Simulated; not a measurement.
# How long does CCSD(T) take for C4H6F4?

C4H6F4 (SMILES CC(F)(F)C(F)CF) has 14 atoms, and is taken here as neutral and with spin multiplicity 1. A run at the CCSD(T)/def2-TZVPP level (332 basis functions) took 19 s, on one NVIDIA H100 GPU and 2 threads of an AMD EPYC 7R13 (Zen 3).

Neighbour distances: C–F 1.36 to 1.38 Å, C–C 1.50 to 1.53 Å, C–H 1.09 Å. Single points, computed with an electronic-structure code. Hardware for each run: one NVIDIA H100 GPU and 2 threads of an AMD EPYC 7R13 (Zen 3).

| Method | Basis | Energy (hartree) | Correlation energy (hartree) | HOMO–LUMO gap (eV) | Dipole (D) | Wall time | Notes |
| --- | --- | --- | --- | --- | --- | --- | --- |
| LDA | def2-TZVPP (332 functions) | −551.67500 | – | 7.98 | – | 15 s |  |
| BLYP-D4 | def2-TZVPP (332 functions) | −555.55922 | – | 8.10 | – | 14 s |  |
| B97M-V | def2-TZVPP (332 functions) | −555.50983 | – | 8.89 | – | 15 s |  |
| r²SCAN-D4 | def2-TZVPP (332 functions) | −555.39692 | – | 8.91 | 2.35 | 16 s | also forces |
| HSE06-D4 | def2-TZVPP (332 functions) | −555.06523 | – | 9.95 | – | 9.0 s |  |
| PBE0-D4 | def2-TZVPP (332 functions) | −555.09088 | – | 10.73 | – | 17 s |  |
| r²SCANh-D4 | def2-TZVPP (332 functions) | −555.36883 | – | 9.99 | – | 14 s |  |
| B2PLYP | def2-TZVPP (332 functions) | −555.29445 | – | – | – | 16 s | 8 frozen orbitals |
| MP2 | def2-QZVPP (636 functions) | −554.78531 | −1.80269 | – | – | 21 s | 8 frozen orbitals |
| RPA@PBE | def2-TZVPP (332 functions) | −555.43710 | −2.57327 | – | – | 13 s | 8 frozen orbitals |
| CCSD(T) | def2-TZVPP (332 functions) | −554.71350 | −1.75479 | – | – | 19 s | 8 frozen orbitals |

No ratio to LDA/def2-TZVPP is drawn for the higher levels, because of different settings or a GPU on a shared host. A busy host probably lengthened the runs of LDA/def2-TZVPP, BLYP-D4/def2-TZVPP and r²SCAN-D4/def2-TZVPP.

The CCSD(T)/def2-TZVPP run was launched with `dft run in.yaml --threads 2 --pin off --events-out ev --progress --plain --max-ram 32768MiB --backend cuda --devices 0, --max-vram 18GiB`.

Each time is the wall time of a single run on a host shared with other jobs, which makes it rough. Other jobs may have used the GPU too. The program was a development build of December 2026, and later builds may differ in speed. Unless noted, its times include a search for a lower state from other starts. The results hold for the settings shown, and need not be converged.
